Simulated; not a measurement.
Timings for C5H11Na: r²SCAN, CCSD(T) and more

C5H11Na (SMILES CC(C)C[CH2][Na]) has 17 atoms, and is taken here as neutral and with spin multiplicity 1. A run at the CCSD(T)/def2-SVP level (140 basis functions) finished in 47 s, on 2 threads of an Arm Neoverse V2. Every run below took under a minute.

Neighbour distances: Na–C 2.34 Å, C–C 1.52 to 1.53 Å, C–H 1.10 to 1.12 Å. Single points, computed with an electronic-structure code. Hardware for each run: 2 threads of an Arm Neoverse V2.

Method   Basis                       Energy (hartree)  Correlation energy (hartree)  Wall time  Notes
MP2      def2-TZVPP (341 functions)  −358.69175        −1.07612                      12 s       6 frozen orbitals
CCSD(T)  def2-SVP (140 functions)    −358.18948        −0.84271                      47 s       6 frozen orbitals

No ratio is drawn from the two times, since the runs differ in settings.

Another geometry was used too. Neighbour distances: Na–C 2.34 Å, C–C 1.52 to 1.53 Å, C–H 1.09 to 1.11 Å. Single point, computed with an electronic-structure code. Settings: def2-SVP (140 functions); no search from other starts. r²SCAN-D4 took 3.6 s on 2 threads of an Arm Neoverse V2. Result: energy −359.04863 hartree.

The CCSD(T)/def2-SVP run was launched with:
    dft run input.yaml --threads 2 --pin off --max-ram 4350MiB --events-out events.jsonl --progress --plain --runs-dir runs

Each time is the wall time of a single run on a shared host, where other jobs can slow it. The times of the program are those of a development build of December 2026. Unless noted, its times include a search for a lower state from other starts. Results belong to these settings; their convergence is not shown here.
